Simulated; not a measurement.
# The cost of calculations on CH7GaSn

CH7GaSn (SMILES [CH3][SnH+][GaH3-]) has 10 atoms, and is taken here as neutral and with spin multiplicity 1. A run at the r²SCAN-D4/def2-SVP level (107 basis functions) took 2.1 s, on 2 threads of an Arm Neoverse V2. Every run below took under ten seconds.

Neighbour distances include: Ga–Sn 2.93 Å, Sn–C 2.23 Å, Sn–H 1.82 Å, Ga–H 1.56 to 1.57 Å. Single points, computed with an electronic-structure code. Hardware for each run: 2 threads of an Arm Neoverse V2.

| Method | Basis | Energy (hartree) | HOMO–LUMO gap (eV) | Wall time | Notes |
| --- | --- | --- | --- | --- | --- |
| r²SCAN-D4 | def2-SVP (107 functions) | −2181.17392 | 2.64 | 2.1 s | no search from other starts; core potential |
| HF | STO-3G (57 functions) | −7905.60860 | – | 0.58 s |  |

No cost ratio is given, since the runs differ in settings.

The r²SCAN-D4/def2-SVP run was launched with `dft run input.yaml --threads 2 --pin off --max-ram 4350MiB --events-out events.jsonl --progress --plain --runs-dir runs`.

Each time is the wall time of a single run on a host shared with other jobs, which makes it rough. The program was a development build of December 2026, and later builds may differ in speed. Unless noted, its times include a search for a lower state from other starts. The results hold for the settings shown, and need not be converged.
